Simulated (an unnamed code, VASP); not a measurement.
# SrC2: results and run times by method

The system is a crystal of composition SrC2. A run at the HSE06 level (6 atoms, 4×4×2 k mesh) finished in 38 s in the unnamed code, on 4 threads of an Arm Neoverse V1.

Cell: 6 atoms, space group C2/c, edges of 4.165, 4.165 and 7.723 Å, angles of 104.5°, 104.5° and 64.6°, 19.26 Å³ per atom. Single points with forces, stress and bands on a path, computed with the unnamed code. Settings: no spin polarisation. Each run used 4 threads of an Arm Neoverse V1.

| Method | Basis | k mesh | Gap (eV) | Pressure (GPa) | Largest force (eV/Å) | Wall time | Notes |
| --- | --- | --- | --- | --- | --- | --- | --- |
| PBE | PAW, 420 eV | 8×8×4 | 2.21 | 1.1 | 0.625 | 5.8 s | also fields on a grid |
| r²SCAN | PAW, 500 eV | 8×8×4 | 2.54 | 0.0 | 0.003 | 11 s | also fields on a grid |
| HSE06 | PAW, 420 eV | 4×4×2 | 3.49 | −0.3 | 0.241 | 38 s |  |
| PBE0 | PAW, 420 eV | 4×4×2 | 4.23 | −0.4 | 0.273 | 37 s |  |

No ratio to PBE is drawn for r²SCAN, HSE06 or PBE0, since the runs differ in settings.

Starting cell: 6 atoms, space group C2/c, edges of 4.167, 4.167 and 7.789 Å, angles of 105°, 105° and 64.2°, 19.33 Å³ per atom. Relaxations of cell and atoms, run with VASP 6.6.1. Settings: no spin polarisation. Hardware for each run: 1 MPI rank on an Intel Xeon.

| Method | Basis | k mesh | Relaxed volume (Å³/atom) | Gap (eV) |
| --- | --- | --- | --- | --- |
| LDA | PAW (C, Sr_sv), 600 eV | 8×8×4 | 18.00 | 1.88 |
| r²SCAN | PAW (C, Sr_sv), 660 eV | 6×6×4 | 19.26 | 2.53 |

The HSE06 run was launched with `dft run input.yaml --threads 4 --pin off --max-ram 5529MiB --backend cpu --events-out ev --progress --plain --runs-dir out`.

Times are wall-clock times, each measured once on a shared host, where other jobs can slow it. The unnamed code was a development build of December 2026, and later builds may differ in speed. Gaps are read on the k mesh, which can miss the band edges. The results hold for the settings shown, and need not be converged.
